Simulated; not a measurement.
# How long does r²SCAN take for C8H6?

C8H6 (SMILES C#CC(C#C)=CC=C) has 14 atoms, and is taken here as neutral and with spin multiplicity 1. A run at the r²SCAN-D4/def2-SVP level (142 basis functions) finished in 5.1 s, on 2 threads of an Arm Neoverse N1. Every run below took under ten seconds.

Neighbour distances: C–C 1.20 to 1.43 Å, C–H 1.05 to 1.08 Å. Single points, run with an electronic-structure code. Each one ran with 2 threads of an Arm Neoverse N1.
- r²SCAN-D4 (def2-SVP, 142 functions; no search from other starts): 5.1 s; energy −307.86161 hartree, HOMO–LUMO gap 3.05 eV
- HF (STO-3G, 46 functions): 0.48 s; energy −302.47207 hartree

No ratio is drawn from the two times, since the runs differ in settings.

The r²SCAN-D4/def2-SVP run was launched with `dft run input.yaml --threads 2 --pin off --max-ram 5220MiB --events-out events.jsonl --progress --plain --runs-dir runs`.

Times are wall-clock times, each measured once on a shared host, where other jobs can slow it. The times of the program are those of a development build of December 2026. Unless noted, its times include a search for a lower state from other starts. Results belong to these settings; their convergence is not shown here.
